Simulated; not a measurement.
# The cost of calculations on C2H8SSi2

C2H8SSi2 (SMILES [SiH3][SiH]1CCS1) has 13 atoms, and is taken here as neutral and with spin multiplicity 1. A run at the CCSD(T)/def2-TZVPP level (300 basis functions) finished in 4.8 min, on 4 threads of an Arm Neoverse V1.

Neighbour distances include: Si–S 2.15 Å, Si–Si 2.34 Å, C–S 1.85 Å, Si–C 1.89 Å. Single points, computed with an electronic-structure code. Each one ran with 4 threads of an Arm Neoverse V1.

| Method | Basis | Energy (hartree) | Correlation energy (hartree) | HOMO–LUMO gap (eV) | Dipole (D) | Wall time | Notes |
| --- | --- | --- | --- | --- | --- | --- | --- |
| PBE-D4 | def2-TZVPP (300 functions) | −1057.69812 | – | 4.07 | 1.86 | 4.1 s | also forces |
| r²SCAN-D4 | def2-TZVPP (300 functions) | −1058.14461 | – | 4.55 | 1.95 | 7.5 s | also forces |
| B3LYP-D4 | def2-TZVPP (300 functions) | −1058.35599 | – | 5.65 | 1.88 | 8.5 s | also forces |
| PBE0-D4 | def2-TZVPP (300 functions) | −1057.80378 | – | 6.04 | – | 5.5 s |  |
| ωB97X-V | def2-TZVPP (300 functions) | −1058.10161 | – | 10.34 | – | 13 s |  |
| B2PLYP | def2-TZVPP (300 functions) | −1057.82096 | – | – | – | 9.5 s | 17 frozen orbitals |
| MP2 | def2-QZVPP (564 functions) | −1056.70945 | −0.81856 | – | – | 38 s | 17 frozen orbitals |
| CCSD(T) | def2-TZVPP (300 functions) | −1056.72609 | −0.86762 | – | – | 4.8 min | 17 frozen orbitals |

With matching settings and hardware, r²SCAN-D4/def2-TZVPP took about 1.8 times as long as PBE-D4/def2-TZVPP, and B3LYP-D4/def2-TZVPP about 2.1 times. No ratio to PBE-D4/def2-TZVPP is drawn for the other higher levels, since the runs differ in settings.

The CCSD(T)/def2-TZVPP run was launched with `dft run in.yaml --threads 4 --pin off --events-out ev --progress --plain --max-ram 10444MiB`.

Each time is the wall time of a single run on a shared host, where other jobs can slow it. The program was a development build of December 2026, and later builds may differ in speed. Unless noted, its times include a search for a lower state from other starts. The results hold for the settings shown, and need not be converged.
